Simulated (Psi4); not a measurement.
# Timings for C2H2NO: M06-L, B3LYP and more

C2H2NO (SMILES [N]=CC=O) has 6 atoms, and is taken here as neutral and with spin multiplicity 4, which need not be its ground state. A run at the B3LYP/aug-cc-pVDZ level (110 basis functions) took 29 s in Psi4, on 1 thread of an Intel Xeon 6975P-C (Granite Rapids). Every run below took under a minute.

Neighbour distances: C–O 1.19 Å, C–N 1.22 Å, C–C 1.52 Å, C–H 1.10 Å. Single points, computed with Psi4 1.11. Settings: aug-cc-pVDZ (110 functions); unrestricted. Each run used 1 thread of an Intel Xeon 6975P-C (Granite Rapids).
- M06-L: 54 s; energy −207.18530 hartree, dipole 1.70 D
- B3LYP: 29 s; energy −207.20895 hartree, dipole 1.84 D
- BHLYP (also forces): 41 s; energy −207.09809 hartree, dipole 1.91 D
- PBE0: 30 s; energy −206.97538 hartree, dipole 1.87 D

No ratio to M06-L is drawn for B3LYP, BHLYP or PBE0, since the runs differ in settings.

The B3LYP run was launched with `psi4 -n 1 input.in input.out`.

Each time is the wall time of a single run on a host shared with other jobs, which makes it rough. The results hold for the settings shown, and need not be converged.
